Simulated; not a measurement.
# What PBE and CCSD(T) cost for WAlH2O3F5

WAlH2O3F5 has 12 atoms, and is taken here as neutral and with spin multiplicity 1. A run at the CCSD(T)/def2-TZVPP level needed 35 s, on one NVIDIA H100 GPU and 2 threads of an AMD EPYC 7R13 (Zen 3).

Neighbour distances include: W–Al 2.99 Å, W–F 1.83 to 2.10 Å, W–O 1.77 Å, Al–F 1.83 Å. Single points, run with an electronic-structure code. Settings: def2-TZVPP; core potential.

| Method | Energy (hartree) | Dipole (D) | Wall time | Hardware | Notes |
| --- | --- | --- | --- | --- | --- |
| LDA | −1030.59018 | 2.36 | 2.1 s | 8 threads, Intel Xeon Platinum 8488C (Sapphire Rapids) | also forces |
| PBE-D4 | −1035.69619 | 2.24 | 2.8 s | 8 threads, Intel Xeon Platinum 8488C (Sapphire Rapids) | also forces |
| B97M-V | −1036.17135 | 2.28 | 7.6 s | 8 threads, Intel Xeon Platinum 8488C (Sapphire Rapids) | also forces |
| r²SCAN-D4 | −1036.19929 | 2.30 | 4.4 s | 8 threads, Intel Xeon Platinum 8488C (Sapphire Rapids) | also forces |
| B3LYP-D4 | −1036.52569 | 2.39 | 5.7 s | 8 threads, Intel Xeon Platinum 8488C (Sapphire Rapids) | also forces |
| PBE0-D4 | −1035.62710 | 2.38 | 5.8 s | 8 threads, Intel Xeon Platinum 8488C (Sapphire Rapids) | also forces |
| ωB97M-V | −1036.18261 | 2.35 | 11 s | 8 threads, Intel Xeon Platinum 8488C (Sapphire Rapids) | also forces |
| B2PLYP | −1035.83294 | – | 9.4 s | 8 threads, Intel Xeon Platinum 8488C (Sapphire Rapids) |  |
| MP2 | −1034.56985 | – | 6.0 s | 8 threads, Intel Xeon Platinum 8488C (Sapphire Rapids) |  |
| CCSD(T) | −1034.61754 | – | 35 s | 1 × NVIDIA H100 + 2 threads, AMD EPYC 7R13 (Zen 3) |  |

With matching settings and hardware, r²SCAN-D4 took about 1.6 times as long as PBE-D4, and ωB97M-V about 4.1 times. No ratio to PBE-D4 is drawn for B2PLYP, MP2 or CCSD(T), since the runs differ in hardware or settings.

The MP2 run was launched with `dft run input.yaml --threads 8 --pin off --max-ram 18432MiB --backend cpu --events-out ev --progress --plain --runs-dir out`.

Each time is the wall time of a single run on a shared host, where other jobs can slow it. Other jobs may have used the GPU too. The times of the program are those of a development build of December 2026. Unless noted, its times include a search for a lower state from other starts. Results belong to these settings; their convergence is not shown here.
